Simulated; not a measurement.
# Timings for GaBH2OF: HF and r²SCAN

GaBH2OF has 6 atoms, and is taken here with a charge of +1 and with spin multiplicity 1. A run at the r²SCAN-D4/def2-SVP level (84 basis functions) took 2.2 s, on 1 thread of an Intel Xeon Platinum 8259CL (Cascade Lake).

Neighbour distances: B–F 1.35 Å, B–O 1.34 Å, O–H 0.96 Å, B–H 1.16 Å. No bond of normal length joins BH2OF and Ga, which come within 2.48 Å. Single points, computed with an electronic-structure code. Hardware for each run: 1 thread of an Intel Xeon Platinum 8259CL (Cascade Lake).

| Method | Basis | Energy (hartree) | HOMO–LUMO gap (eV) | Wall time | Notes |
| --- | --- | --- | --- | --- | --- |
| r²SCAN-D4 | def2-SVP (84 functions) | −2125.33368 | 5.87 | 2.2 s | no search from other starts |
| HF | STO-3G (35 functions) | −2098.19828 | – | 1.5 s |  |

No cost ratio is given, since the runs differ in settings.

The r²SCAN-D4/def2-SVP run was launched with `dft run input.yaml --threads 1 --pin off --max-ram 2610MiB --events-out events.jsonl --progress --plain --runs-dir runs`.

Each time is the wall time of a single run on a shared host, where other jobs can slow it. The program was a development build of December 2026, and later builds may differ in speed. Unless noted, its times include a search for a lower state from other starts. The results hold for the settings shown, and need not be converged.
